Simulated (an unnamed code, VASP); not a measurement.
# What HSE06 cost for NaGaGe2O6

The system is a crystal of composition NaGaGe2O6. A run at the HSE06 level (20 atoms, 2×2×4 k mesh) took 3.1 min in the unnamed code, on 6 threads of an Intel Xeon Platinum 8375C (Ice Lake).

Cell: 20 atoms, space group C2/c, edges of 6.630, 6.630 and 5.462 Å, angles of 102.8°, 102.8° and 83.2°, 11.39 Å³ per atom. Single points with forces, stress, DOS, Bader charges, populations and fields on a grid, computed with the unnamed code. Settings: no spin polarisation. Hardware for each run: 6 threads of an Intel Xeon Platinum 8375C (Ice Lake).

| Method | Basis | k mesh | Gap (eV) | Pressure (GPa) | Largest force (eV/Å) | Wall time | Notes |
| --- | --- | --- | --- | --- | --- | --- | --- |
| r²SCAN | PAW (an earlier set), 500 eV | 4×4×4 | 3.65 | 0.0 | 0.019 | 64 s | also bands on a path |
| HSE06 | PAW (an earlier set), 420 eV | 2×2×4 | 4.80 | 0.1 | 0.139 | 3.1 min | also bands on a path |
| PBE0 | PAW (an earlier set), 420 eV | 2×2×4 | 5.53 | 0.0 | 0.139 | 98 s |  |

No ratio to r²SCAN is drawn for HSE06 or PBE0, since the runs differ in settings.

Another cell: 20 atoms, space group C2/c, edges of 6.652, 6.652 and 5.468 Å, angles of 103°, 103° and 83.5°, 11.46 Å³ per atom. Single points with forces, stress and field gradients, run with VASP 6.6.1. Settings: a 3×3×4 k mesh; no spin polarisation.

| Method | Basis | Gap (eV) | Pressure (GPa) | Largest force (eV/Å) |
| --- | --- | --- | --- | --- |
| PBE | PAW (Ga_d, Ge_d, Na_pv, O), 520 eV | 2.87 | 4.2 | 0.056 |
| r²SCAN | PAW (Ga_d, Ge_d, Na_pv, O), 580 eV | 3.49 | −2.4 | 0.385 |

Starting cell: 20 atoms, space group C2/c, edges of 6.652, 6.652 and 5.468 Å, angles of 103°, 103° and 83.5°, 11.46 Å³ per atom. Relaxation of cell and atoms, computed with the unnamed code. Settings: plane waves to 500 eV with PAW (an earlier set); a 2×2×2 k mesh; no spin polarisation. r²SCAN took 28 s on 6 threads of an Intel Xeon Platinum 8375C (Ice Lake). Result: relaxed volume 11.39 Å³/atom, gap 3.65 eV.

The HSE06 run was launched with `dft run input.yaml --threads 6 --pin off --max-ram 14336MiB --backend cpu --events-out ev --progress --plain --runs-dir out`.

Times are wall-clock times, each measured once on a host shared with other jobs, which makes it rough. The times of the unnamed code are those of a development build of December 2026. Gaps are read on the k mesh, which can miss the band edges. The results hold for the settings shown, and need not be converged.
